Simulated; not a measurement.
As5P at 3 levels of theory: results, times and hardware

As5P has 6 atoms, and is taken here as neutral and with spin multiplicity 1. A run at the PBE0-D4/def2-TZVP level (277 basis functions) finished in 17 s, on 4 threads of an Arm Neoverse V2. Every run below took under a minute.

Neighbour distances: As–As 2.29 to 2.50 Å, As–P 2.29 to 2.35 Å. Single points, computed with an electronic-structure code. Settings: def2-TZVP (277 functions); no search from other starts. Hardware for each run: 4 threads of an Arm Neoverse V2.

Method   Energy (hartree)  HOMO–LUMO gap (eV)  Wall time  Notes
PBE-D4   −11519.08388      1.04                5.5 s      started from an earlier run
B97M-V   −11518.70194      1.28                29 s       started from an earlier run
PBE0-D4  −11519.40689      2.44                17 s

No ratio to PBE-D4 is drawn for B97M-V or PBE0-D4, because of different settings or a start from an earlier run.

The PBE0-D4 run was launched with:
    dft run in.yaml --threads 4 --pin off --events-out ev --progress --plain --max-ram 4787MiB

Each time is the wall time of a single run on a host shared with other jobs, which makes it rough. The program was a development build of December 2026, and later builds may differ in speed. The results hold for the settings shown, and need not be converged.
